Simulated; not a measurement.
# What HF and r²SCAN cost for CHBF2

CHBF2 (SMILES F[BH-]=[C+]F) has 5 atoms, and is taken here as neutral and with spin multiplicity 1. A run at the r²SCAN-D4/def2-SVP level (61 basis functions) finished in 1.4 s, on 1 thread of an Intel Xeon at 2.5 GHz (Skylake/Cascade Lake). Every run below took under ten seconds.

Neighbour distances: C–F 1.29 Å, B–F 1.32 Å, B–C 1.38 Å, B–H 1.20 Å. Single points, computed with an electronic-structure code. Each one ran with 1 thread of an Intel Xeon at 2.5 GHz (Skylake/Cascade Lake).

| Method | Basis | Energy (hartree) | Wall time | Notes |
| --- | --- | --- | --- | --- |
| r²SCAN-D4 | def2-SVP (61 functions) | −262.81428 | 1.4 s | no search from other starts |
| HF | STO-3G (21 functions) | −258.33074 | 0.22 s |  |

No ratio is drawn from the two times, since the runs differ in settings.

The r²SCAN-D4/def2-SVP run was launched with `dft run input.yaml --threads 1 --pin off --max-ram 2610MiB --events-out events.jsonl --progress --plain --runs-dir runs`.

Times are wall-clock times, each measured once on a host shared with other jobs, which makes it rough. The times of the program are those of a development build of December 2026. Unless noted, its times include a search for a lower state from other starts. The results hold for the settings shown, and need not be converged.
